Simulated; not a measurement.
# The cost of calculations on SiN2H4O

SiN2H4O (SMILES N#N.O[SiH3]) has 8 atoms, and is taken here as neutral and with spin multiplicity 1. A run at the CCSD(T)/def2-TZVPPD level (230 basis functions) finished in 40 s, on 4 threads of an Intel Xeon Platinum 8259CL (Cascade Lake). Every run below took under a minute.

Neighbour distances: Si–O 1.65 Å, N–N 1.09 Å, Si–H 1.48 to 1.49 Å, O–H 0.96 Å. No bond of normal length joins N2 and SiH4O, which come within 3.16 Å. Single points, computed with an electronic-structure code. Each one ran with 4 threads of an Intel Xeon Platinum 8259CL (Cascade Lake).

| Method | Basis | Energy (hartree) | Correlation energy (hartree) | HOMO–LUMO gap (eV) | Wall time | Notes |
| --- | --- | --- | --- | --- | --- | --- |
| BLYP-D4 | def2-TZVPPD (230 functions) | −476.74696 | – | – | 1.6 s |  |
| PBE-D4 | def2-TZVPPD (230 functions) | −476.41433 | – | – | 1.4 s |  |
| B97M-V | def2-TZVPPD (230 functions) | −476.65612 | – | – | 4.1 s |  |
| r²SCAN-D4 | def2-TZVPPD (230 functions) | −476.64637 | – | – | 2.2 s |  |
| HF | STO-3G (28 functions) | −469.25582 | – | – | 0.10 s |  |
| B3LYP-D4 | def2-TZVPPD (230 functions) | −476.80721 | – | – | 2.0 s |  |
| PBE0-D4 | def2-TZVPPD (230 functions) | −476.44113 | – | 8.10 | 1.9 s |  |
| ωB97M-V | def2-TZVPPD (230 functions) | −476.69794 | – | – | 4.9 s |  |
| B2PLYP | def2-TZVPPD (230 functions) | −476.53365 | – | – | 3.6 s | 8 frozen orbitals |
| MP2 | def2-QZVPPD (400 functions) | −476.02213 | −0.80464 | – | 10 s | 8 frozen orbitals |
| CCSD(T) | def2-TZVPPD (230 functions) | −476.00662 | −0.80609 | – | 40 s | 8 frozen orbitals |

On like hardware and at like settings, ωB97M-V/def2-TZVPPD took about 3.6 times as long as PBE-D4/def2-TZVPPD, B2PLYP/def2-TZVPPD about 2.7 times and CCSD(T)/def2-TZVPPD about 30 times. No ratio to PBE-D4/def2-TZVPPD is drawn for MP2/def2-QZVPPD, since the runs differ in settings.

The CCSD(T)/def2-TZVPPD run was launched with `dft run in.yaml --threads 4 --pin off --events-out ev --progress --plain --max-ram 9574MiB`.

Times are wall-clock times, each measured once on a shared host, where other jobs can slow it. The program was a development build of December 2026, and later builds may differ in speed. Unless noted, its times include a search for a lower state from other starts. Results belong to these settings; their convergence is not shown here.
